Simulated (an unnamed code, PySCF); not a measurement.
# What PBE and RPA@PBE cost for C6H5BCl2

C6H5BCl2 has 14 atoms, and is taken here as neutral and with spin multiplicity 1. A run at the RPA@PBE/def2-TZVP level (321 basis functions) needed 7.5 s in the unnamed code, on one NVIDIA H100 GPU and 2 threads of an AMD EPYC 7R13 (Zen 3), building on an earlier run.

Neighbour distances: B–Cl 1.77 Å, C–C 1.40 to 1.42 Å, B–C 1.55 Å, C–H 1.10 Å. Single points, computed with the unnamed code.

| Method | Basis | Energy (hartree) | Correlation energy (hartree) | HOMO–LUMO gap (eV) | Dipole (D) | Wall time | Hardware | Notes |
| --- | --- | --- | --- | --- | --- | --- | --- | --- |
| BLYP-D4 | def2-TZVP (321 functions) | −1177.03127 | – | 3.72 | – | 4.4 s | 1 × NVIDIA H100 + 2 threads, AMD EPYC 7R13 (Zen 3) | no search from other starts; started from an earlier run |
| PBE-D4 | def2-TZVP (321 functions) | −1176.41110 | – | 3.73 | 2.44 | 3.6 s | 1 × NVIDIA H100 + 2 threads, AMD EPYC 7R13 (Zen 3) | no search from other starts; started from an earlier run; also forces |
| r²SCAN-D4 | def2-TZVP (321 functions) | −1176.90531 | – | 4.06 | – | 4.8 s | 1 × NVIDIA H100 + 2 threads, AMD EPYC 7R13 (Zen 3) | no search from other starts; started from an earlier run |
| HF | 6-31G (99 functions) | −1173.73401 | – | 10.88 | – | 1.7 s | 2 threads, AMD EPYC 7R13 (Zen 3) | no search from other starts |
| BHLYP-D4 | def2-TZVP (321 functions) | −1176.97542 | – | 7.27 | – | 6.0 s | 1 × NVIDIA H100 + 2 threads, AMD EPYC 7R13 (Zen 3) | no search from other starts; started from an earlier run |
| PBE0-D4 | def2-TZVP (321 functions) | −1176.50919 | – | 5.50 | – | 5.5 s | 1 × NVIDIA H100 + 2 threads, AMD EPYC 7R13 (Zen 3) | no search from other starts; started from an earlier run |
| ωB97M-V | def2-TZVP (321 functions) | −1176.96612 | – | 9.53 | – | 9.0 s | 1 × NVIDIA H100 + 2 threads, AMD EPYC 7R13 (Zen 3) | no search from other starts; started from an earlier run |
| B2GP-PLYP | def2-SVPD (234 functions) | −1175.82251 | – | – | – | 64 s | 2 threads, AMD EPYC 7R13 (Zen 3) | 17 frozen orbitals; unrestricted; density fitting; also forces |
| MP2 | def2-TZVP (321 functions) | −1175.40533 | −1.39166 | – | – | 6.0 s | 1 × NVIDIA H100 + 2 threads, AMD EPYC 7R13 (Zen 3) | 17 frozen orbitals; no search from other starts; started from an earlier run |
| RPA@PBE | def2-TZVP (321 functions) | −1176.15049 | −2.22136 | – | – | 7.5 s | 1 × NVIDIA H100 + 2 threads, AMD EPYC 7R13 (Zen 3) | 17 frozen orbitals; no search from other starts; started from an earlier run |
| CCSD(T) | def2-SVP (159 functions) | −1174.66048 | −1.22760 | – | – | 7.5 s | 1 × NVIDIA H100 + 2 threads, AMD EPYC 7R13 (Zen 3) | 17 frozen orbitals; no search from other starts; started from an earlier run |

No ratio to PBE-D4/def2-TZVP is drawn for the higher levels, since the runs differ in hardware or settings. A busy host probably lengthened the run of PBE0-D4/def2-TZVP.

Another geometry was used too. Neighbour distances: B–Cl 1.75 Å, C–C 1.38 to 1.40 Å, B–C 1.54 Å, C–H 1.08 Å. NMR calculations, computed with PySCF 2.14.0 (with in-house routines). Settings: pcSseg-2 (408 functions); density fitting. Each run used 2 threads of an Intel Xeon at 2.5 GHz.

| Method | Mean C shielding (ppm) | Mean H shielding (ppm) | HOMO–LUMO gap (eV) |
| --- | --- | --- | --- |
| KT3 | 52.0 | 23.74 | 3.86 |
| B97-2 | 45.2 | 23.50 | 5.37 |

The RPA@PBE/def2-TZVP run was launched with `dft run in.yaml --threads 2 --pin off --events-out ev --progress --plain --max-ram 32768MiB --backend cuda --devices 0, --max-vram 18GiB`.

Each time is the wall time of a single run on a shared host, where other jobs can slow it. Other jobs may have used the GPU too. The unnamed code was a development build of December 2026, and later builds may differ in speed. Unless noted, its times include a search for a lower state from other starts. The results hold for the settings shown, and need not be converged.
